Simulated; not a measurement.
# C3H5N at 11 levels of theory: results, times and hardware

C3H5N (SMILES CC1C=N1) has 9 atoms, and is taken here as neutral and with spin multiplicity 1. A run at the CCSD(T)/def2-TZVPP level (194 basis functions) needed 57 s, on 2 threads of an Arm Neoverse V1. Every run below took under a minute.

Neighbour distances: C–N 1.25 to 1.53 Å, C–C 1.44 to 1.50 Å, C–H 1.08 to 1.09 Å. Single points, computed with an electronic-structure code. Each run used 2 threads of an Arm Neoverse V1.

| Method | Basis | Energy (hartree) | Correlation energy (hartree) | HOMO–LUMO gap (eV) | Dipole (D) | Wall time | Notes |
| --- | --- | --- | --- | --- | --- | --- | --- |
| BLYP-D4 | def2-TZVPP (194 functions) | −172.00525 | – | 4.61 | – | 1.9 s |  |
| revPBE-D4 | def2-TZVPP (194 functions) | −172.03828 | – | 4.65 | – | 1.9 s |  |
| B97M-V | def2-TZVPP (194 functions) | −172.05972 | – | 5.29 | – | 9.0 s |  |
| r²SCAN-D4 | def2-TZVPP (194 functions) | −171.96094 | – | 5.07 | 2.14 | 4.6 s | also forces |
| HSE06-D4 | def2-TZVPP (194 functions) | −171.85031 | – | 6.31 | – | 2.7 s |  |
| PBE0-D4 | def2-TZVPP (194 functions) | −171.86054 | – | 7.10 | – | 2.6 s |  |
| ωB97X-V | def2-TZVPP (194 functions) | −172.01319 | – | 11.89 | – | 7.5 s |  |
| B2PLYP | def2-TZVPP (194 functions) | −171.91302 | – | – | – | 4.5 s | 4 frozen orbitals |
| MP2 | def2-QZVPP (378 functions) | −171.69275 | −0.73949 | – | – | 19 s | 4 frozen orbitals |
| RPA@PBE | def2-TZVPP (194 functions) | −172.02997 | −1.12050 | – | – | 4.8 s | 4 frozen orbitals |
| CCSD(T) | def2-TZVPP (194 functions) | −171.69840 | −0.75297 | – | – | 57 s | 4 frozen orbitals |

On like hardware and at like settings, B2PLYP/def2-TZVPP took about 2.4 times as long as BLYP-D4/def2-TZVPP, RPA@PBE/def2-TZVPP about 2.6 times and CCSD(T)/def2-TZVPP about 31 times. No ratio to BLYP-D4/def2-TZVPP is drawn for r²SCAN-D4/def2-TZVPP or MP2/def2-QZVPP, since the runs differ in settings.

The CCSD(T)/def2-TZVPP run was launched with `dft run in.yaml --threads 2 --pin off --events-out ev --progress --plain --max-ram 4352MiB`.

Each time is the wall time of a single run on a host shared with other jobs, which makes it rough. The times of the program are those of a development build of December 2026. Unless noted, its times include a search for a lower state from other starts. The results hold for the settings shown, and need not be converged.
